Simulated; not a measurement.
# Timings for Be4Se4: PBE, RPA@PBE and more

Be4Se4 has 8 atoms, and is taken here as neutral and with spin multiplicity 1. A run at the RPA@PBE/def2-TZVP level (268 basis functions) finished in 11 s, on 4 threads of an Arm Neoverse V2, building on an earlier run. Every run below took under a minute.

Neighbour distances: Be–Se 2.19 Å, Be–Be 2.39 Å. Single points, run with an electronic-structure code. Settings: def2-TZVP (268 functions); no search from other starts; started from an earlier run. Hardware for each run: 4 threads of an Arm Neoverse V2.

| Method | Energy (hartree) | Correlation energy (hartree) | HOMO–LUMO gap (eV) | Wall time | Notes |
| --- | --- | --- | --- | --- | --- |
| PBE-D4 | −9664.05254 | – | 2.65 | 6.0 s | also forces |
| r²SCAN-D4 | −9665.52733 | – | 3.16 | 11 s |  |
| HF | −9658.30059 | – | 9.53 | 11 s |  |
| PBE0-D4 | −9664.38756 | – | 4.40 | 13 s |  |
| r²SCANh-D4 | −9665.51809 | – | 3.78 | 17 s |  |
| B2PLYP | −9664.02905 | – | – | 16 s | 36 frozen orbitals |
| MP2 | −9659.66032 | −1.35966 | – | 10 s | 36 frozen orbitals |
| RPA@PBE | −9660.27838 | −2.06665 | – | 11 s | 36 frozen orbitals |

No ratio to PBE-D4 is drawn for the higher levels, since the runs differ in settings.

The RPA@PBE run was launched with `dft run in.yaml --threads 4 --pin off --events-out ev --progress --plain --max-ram 4787MiB`.

Times are wall-clock times, each measured once on a shared host, where other jobs can slow it. The program was a development build of December 2026, and later builds may differ in speed. The results hold for the settings shown, and need not be converged.
